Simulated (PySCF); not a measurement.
# C6H7B at 3 levels of theory: results, times and hardware

C6H7B (SMILES C#CC#CB(C)C) has 14 atoms, and is taken here as neutral and with spin multiplicity 1. An NMR calculation at the PBE0/pcSseg-1 level (154 basis functions) needed 17 s in PySCF, on 1 thread of an AMD EPYC 7R13 (Zen 3). Every run below took under a minute.

Neighbour distances: C–C 1.21 to 1.36 Å, B–C 1.50 to 1.58 Å, C–H 1.05 to 1.09 Å. NMR calculations with field gradients, computed with PySCF 2.14.0 (with in-house routines). Settings: density fitting. Each run used 1 thread of an AMD EPYC 7R13 (Zen 3).
- PBE (6-311+G(2d,p), 231 functions; also a triplet excitation): 38 s; mean C shielding 116.5 ppm, mean H shielding 30.68 ppm, HOMO–LUMO gap 3.19 eV
- HSE06 (STO-3G, 42 functions): 7.0 s; mean C shielding 178.0 ppm, mean H shielding 31.50 ppm, HOMO–LUMO gap 5.06 eV
- PBE0 (pcSseg-1, 154 functions; also fields on a grid): 17 s; mean C shielding 117.3 ppm, mean H shielding 30.42 ppm, HOMO–LUMO gap 5.14 eV

No ratio to PBE/6-311+G(2d,p) is drawn for HSE06/STO-3G or PBE0/pcSseg-1, since the runs differ in settings.

Each time is the wall time of a single run on a shared host, where other jobs can slow it. The results hold for the settings shown, and need not be converged.
